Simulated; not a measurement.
# The cost of calculations on CH6NSi

CH6NSi has 9 atoms, and is taken here with a charge of −1 and with spin multiplicity 1. A run at the CCSD(T)/def2-TZVPPD level (224 basis functions) needed 87 s, on 2 threads of an Arm Neoverse V2. Every run below took under five minutes.

Neighbour distances include: Si–N 1.72 Å, Si–C 1.98 Å, C–N 1.49 Å, Si–H 1.52 to 1.58 Å. Single points, run with an electronic-structure code. Settings: def2-TZVPPD (224 functions). Each run used 2 threads of an Arm Neoverse V2.

| Method | Energy (hartree) | Correlation energy (hartree) | HOMO–LUMO gap (eV) | Wall time | Notes |
| --- | --- | --- | --- | --- | --- |
| PBE-D4 | −385.69665 | – | – | 2.7 s |  |
| r²SCAN-D4 | −385.88305 | – | – | 6.0 s |  |
| B3LYP-D4 | −386.00703 | – | – | 4.4 s |  |
| PBE0-D4 | −385.73277 | – | 4.37 | 3.7 s |  |
| ωB97M-V | −385.89120 | – | – | 12 s |  |
| CCSD(T) | −385.32282 | −0.60870 | – | 87 s | 7 frozen orbitals |

With matching settings and hardware, r²SCAN-D4 took about 2.2 times as long as PBE-D4, ωB97M-V about 4.4 times and CCSD(T) about 32 times. The highest filled level lies above zero in at least one run, where the extra charge is then held only by the finite basis.

The CCSD(T) run was launched with `dft run in.yaml --threads 2 --pin off --events-out ev --progress --plain --max-ram 4352MiB`.

Times are wall-clock times, each measured once on a shared host, where other jobs can slow it. The program was a development build of December 2026, and later builds may differ in speed. Unless noted, its times include a search for a lower state from other starts. Results belong to these settings; their convergence is not shown here.
